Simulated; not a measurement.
# How long does r²SCAN take for C4H12BNO?

C4H12BNO (SMILES CCCNBOC) has 19 atoms, and is taken here as neutral and with spin multiplicity 1. A run at the r²SCAN-D4/def2-SVP level (158 basis functions) took 3.6 s, on 4 threads of an Arm Neoverse N1.

Neighbour distances include: C–O 1.40 Å, C–N 1.44 Å, B–O 1.36 Å, C–C 1.52 to 1.54 Å. Single points, run with an electronic-structure code. Hardware for each run: 4 threads of an Arm Neoverse N1.

| Method | Basis | Energy (hartree) | Wall time | Notes |
| --- | --- | --- | --- | --- |
| r²SCAN-D4 | def2-SVP (158 functions) | −314.12888 | 3.6 s | no search from other starts |
| HF | STO-3G (47 functions) | −308.67730 | 0.30 s |  |

No ratio is drawn from the two times, since the runs differ in settings.

The r²SCAN-D4/def2-SVP run was launched with `dft run input.yaml --threads 4 --pin off --max-ram 7830MiB --events-out events.jsonl --progress --plain --runs-dir runs`.

Times are wall-clock times, each measured once on a shared host, where other jobs can slow it. The times of the program are those of a development build of December 2026. Unless noted, its times include a search for a lower state from other starts. The results hold for the settings shown, and need not be converged.
